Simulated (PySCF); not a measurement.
# C6H16BNO at 2 levels of theory: results, times and hardware

C6H16BNO (SMILES [BH3-][NH+](COC)C1CCC1) has 25 atoms, and is taken here as neutral and with spin multiplicity 1. An NMR calculation at the PBE0/6-31G* level (158 basis functions) needed 26 s in PySCF, on 1 thread of an Arm Neoverse V1.

Neighbour distances include: C–O 1.41 Å, C–N 1.45 to 1.47 Å, B–N 1.66 Å, C–C 1.54 Å. NMR calculation, computed with PySCF 2.14.0 (with in-house routines). Settings: 6-31G* (158 functions); density fitting. PBE0 took 26 s on 1 thread of an Arm Neoverse V1. Result: mean C shielding 154.9 ppm, mean H shielding 29.55 ppm, HOMO–LUMO gap 9.45 eV.

Another geometry was used too. Neighbour distances include: C–O 1.40 to 1.42 Å, C–N 1.47 to 1.48 Å, B–N 1.66 Å, C–C 1.54 Å. NMR calculation, run with PySCF 2.14.0 (with in-house routines). Settings: 6-31G* (158 functions); density fitting. BLYP took 46 s on 1 thread of an Arm Neoverse V1. Result: mean C shielding 140.4 ppm, mean H shielding 29.56 ppm, HOMO–LUMO gap 6.56 eV.

Each time is the wall time of a single run on a shared host, where other jobs can slow it. Results belong to these settings; their convergence is not shown here.
